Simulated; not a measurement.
Timings for SnH4Se4: LDA, CCSD(T) and more

SnH4Se4 (SMILES [SeH][Sn]([SeH])([SeH])[SeH]) has 9 atoms, and is taken here as neutral and with spin multiplicity 1. A run at the CCSD(T)/def2-TZVPP level (298 basis functions) took 30 s, on one NVIDIA H100 GPU and 2 threads of an AMD EPYC 7R13 (Zen 3). Every run below took under a minute.

Neighbour distances: Sn–Se 2.52 to 2.53 Å, Se–H 1.47 Å. Single points, run with an electronic-structure code. Settings: core potential. Each one ran with one NVIDIA H100 GPU and 2 threads of an AMD EPYC 7R13 (Zen 3).

Method      Basis                       Energy (hartree)  Correlation energy (hartree)  HOMO–LUMO gap (eV)  Dipole (D)  Wall time  Notes
LDA         def2-TZVPP (298 functions)  −9809.02341       –                             2.85                –           9.0 s
BLYP-D4     def2-TZVPP (298 functions)  −9823.16732       –                             2.88                –           10 s
B97M-V      def2-TZVPP (298 functions)  −9821.30343       –                             3.64                –           13 s
r²SCAN-D4   def2-TZVPP (298 functions)  −9823.10206       –                             3.38                1.32        9.0 s      also forces
HSE06-D4    def2-TZVPP (298 functions)  −9821.95382       –                             4.12                –           16 s
PBE0-D4     def2-TZVPP (298 functions)  −9821.94335       –                             4.87                –           9.5 s
r²SCAN0-D4  def2-TZVPP (298 functions)  −9823.04461       –                             5.10                –           12 s
PBE-QIDH    def2-TZVPP (298 functions)  −9820.46713       –                             –                   –           5.5 s      40 frozen orbitals
MP2         def2-QZVPP (558 functions)  −9818.23181       −2.84604                      –                   –           12 s       40 frozen orbitals
RPA@PBE     def2-TZVPP (298 functions)  −9817.19673       −2.09815                      –                   –           7.5 s      40 frozen orbitals
CCSD(T)     def2-TZVPP (298 functions)  −9816.67731       −1.48310                      –                   –           30 s       40 frozen orbitals

No ratio to LDA/def2-TZVPP is drawn for the higher levels, because of different settings or a GPU on a shared host.

The CCSD(T)/def2-TZVPP run was launched with:
    dft run in.yaml --threads 2 --pin off --events-out ev --progress --plain --max-ram 32768MiB --backend cuda --devices 0, --max-vram 18GiB

Each time is the wall time of a single run on a host shared with other jobs, which makes it rough. Other jobs may have used the GPU too. The times of the program are those of a development build of December 2026. Unless noted, its times include a search for a lower state from other starts. Results belong to these settings; their convergence is not shown here.
